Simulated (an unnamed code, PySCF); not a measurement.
How long does CCSD(T) take for C2H10Ge2?

C2H10Ge2 (SMILES [CH3][GeH]([CH3])[GeH3]) has 14 atoms, and is taken here as neutral and with spin multiplicity 1. A run at the CCSD(T)/def2-SVP level (142 basis functions) took 30 s in the unnamed code, on 4 threads of an Arm Neoverse V1.

Neighbour distances: Ge–Ge 2.44 Å, Ge–C 1.97 Å, Ge–H 1.55 Å, C–H 1.10 Å. Single points, run with the unnamed code. Each one ran with 4 threads of an Arm Neoverse V1.

Method   Basis                       Energy (hartree)  Correlation energy (hartree)  Wall time  Notes
MP2      def2-TZVPP (298 functions)  −4233.22699       −0.89257                      7.2 s      20 frozen orbitals
CCSD(T)  def2-SVP (142 functions)    −4232.55481       −0.83763                      30 s       20 frozen orbitals

No ratio is drawn from the two times, since the runs differ in settings.

Another geometry was used too. Neighbour distances: Ge–Ge 2.40 Å, Ge–C 1.98 Å, Ge–H 1.50 to 1.52 Å, C–H 1.09 Å. TDDFT calculation with polarisability and fields on a grid, run with PySCF 2.14.0 (with in-house routines). Settings: def2-SVPD (196 functions); density fitting; PBE0 (6 singlets and 2 triplets). Result: lowest singlet excitation 7.08 eV, HOMO–LUMO gap 8.19 eV.

Neighbour distances: Ge–Ge 2.40 Å, Ge–C 1.98 Å, Ge–H 1.50 to 1.52 Å, C–H 1.09 Å. Single point, computed with the unnamed code. Settings: def2-SVP (142 functions); no search from other starts. r²SCAN-D4 took 2.0 s on 4 threads of an Arm Neoverse V1. Result: energy −4235.59851 hartree.

The CCSD(T)/def2-SVP run was launched with:
    dft run input.yaml --threads 4 --pin off --max-ram 7830MiB --events-out events.jsonl --progress --plain --runs-dir runs

Times are wall-clock times, each measured once on a host shared with other jobs, which makes it rough. The unnamed code was a development build of December 2026, and later builds may differ in speed. Unless noted, its times include a search for a lower state from other starts. Results belong to these settings; their convergence is not shown here.
